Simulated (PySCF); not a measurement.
The cost of calculations on AuNH4O

AuNH4O (SMILES [NH3+][Au-][OH]) has 7 atoms, and is taken here as neutral and with spin multiplicity 1. A run at the CCSD(T)/def2-TZVP level (126 basis functions) finished in 3.9 min in PySCF, on 1 thread of an Intel Xeon at 2.7 GHz. Every run below took under five minutes.

Neighbour distances: Au–O 1.95 Å, Au–N 2.07 Å, O–H 0.96 Å, N–H 1.01 Å. Single points, run with PySCF 2.14.0. Settings: core potential.

Method     Basis                      Energy (hartree)  Correlation energy (hartree)  HOMO–LUMO gap (eV)  Dipole (D)  Wall time  Hardware                         Notes
PBE        def2-TZVP (126 functions)  −268.10148        –                             3.31                7.08        57 s       1 thread, Intel Xeon at 2.7 GHz  also forces
HF         def2-SVP (80 functions)    −266.32552        –                             11.98               8.15        6.0 s      1 thread, Intel Xeon at 2.7 GHz  also forces
CAM-B3LYP  def2-TZVP (126 functions)  −268.10994        –                             7.78                7.61        91 s       1 thread, Intel Xeon at 2.7 GHz  also forces
PBE0       def2-SVP (80 functions)    −267.88066        –                             5.86                7.29        25 s       1 thread, Intel Xeon at 2.7 GHz  also forces
MP2        def2-SVP (80 functions)    −267.09144        −0.76592                      –                   –           2.0 s      1 thread, Arm Neoverse V1
CCSD(T)    def2-TZVP (126 functions)  −267.42222        −0.92556                      –                   –           3.9 min    1 thread, Intel Xeon at 2.7 GHz  2 frozen orbitals

On like hardware and at like settings, CAM-B3LYP/def2-TZVP took about 1.6 times as long as PBE/def2-TZVP. No ratio to PBE/def2-TZVP is drawn for PBE0/def2-SVP, MP2/def2-SVP or CCSD(T)/def2-TZVP, since the runs differ in hardware or settings.

The CCSD(T)/def2-TZVP run was launched with:
    OMP_NUM_THREADS=1 python job.py

Each time is the wall time of a single run on a host shared with other jobs, which makes it rough. Results belong to these settings; their convergence is not shown here.
